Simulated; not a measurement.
The cost of calculations on MgAlNO2

MgAlNO2 (SMILES O=[N+]1[Mg-]2[O][Al]12) has 5 atoms, and is taken here as neutral and with spin multiplicity 1. A run at the r²SCAN-D4/def2-SVP level (78 basis functions) took 3.9 s, on 1 thread of an Arm Neoverse V2. Every run below took under ten seconds.

Neighbour distances include: Mg–Al 2.67 Å, Al–O 1.63 Å, Al–N 1.95 Å, Mg–O 1.84 Å. Single points, run with an electronic-structure code. Hardware for each run: 1 thread of an Arm Neoverse V2.

Method     Basis                    Energy (hartree)  Wall time  Notes
r²SCAN-D4  def2-SVP (78 functions)  −647.20965        3.9 s      no search from other starts
HF         STO-3G (33 functions)    −637.39585        0.34 s

No ratio is drawn from the two times, since the runs differ in settings.

The r²SCAN-D4/def2-SVP run was launched with:
    dft run input.yaml --threads 1 --pin off --max-ram 2610MiB --events-out events.jsonl --progress --plain --runs-dir runs

Each time is the wall time of a single run on a host shared with other jobs, which makes it rough. The program was a development build of December 2026, and later builds may differ in speed. Unless noted, its times include a search for a lower state from other starts. The results hold for the settings shown, and need not be converged.
